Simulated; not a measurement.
# Ga2PH: results and run times by method

Ga2PH has 4 atoms, and is taken here as neutral and with spin multiplicity 1. A run at the CCSD(T)/cc-pVDZ level (77 basis functions) needed 19 s, on 1 thread of an Arm Neoverse V1.

Neighbour distances: Ga–Ga 2.62 Å, Ga–P 2.29 Å, Ga–H 1.82 Å. Single points, computed with an electronic-structure code. Settings: cc-pVDZ (77 functions). Hardware for each run: 1 thread of an Arm Neoverse V1.

| Method | Energy (hartree) | Correlation energy (hartree) | Wall time | Notes |
| --- | --- | --- | --- | --- |
| PBE | −4190.82153 | – | 39 s | unrestricted |
| HF | −4187.71509 | – | 29 s | unrestricted |
| B3LYP | −4191.67105 | – | 67 s | unrestricted |
| PBE0 | −4190.92391 | – | 68 s | unrestricted |
| ωB97M-V | −4191.32535 | – | 2.1 min | unrestricted |
| B2PLYP | −4190.58640 | – | 51 s | 33 frozen orbitals; unrestricted |
| RPA@PBE | −4188.05996 | −0.40185 | 56 s | 33 frozen orbitals; unrestricted |
| SC-NEVPT2(8,8) | −4187.91866 | – | 56 s | frozen core |
| CCSD(T) | −4187.95464 | −0.30934 | 19 s | 33 frozen orbitals |

No ratio to PBE is drawn for the higher levels, because of different settings or searches for a lower state. Some correlated runs don't start from the lowest Hartree–Fock determinant. ⟨S²⟩ of the unrestricted determinant reaches 1.04, against 0.00 for a pure spin state.

The CCSD(T) run was launched with `dft run in.yaml --threads 1 --pin off --events-out ev --progress --plain --max-ram 2393MiB`.

Times are wall-clock times, each measured once on a host shared with other jobs, which makes it rough. The program was a development build of December 2026, and later builds may differ in speed. Unless noted, its times include a search for a lower state from other starts. Results belong to these settings; their convergence is not shown here.
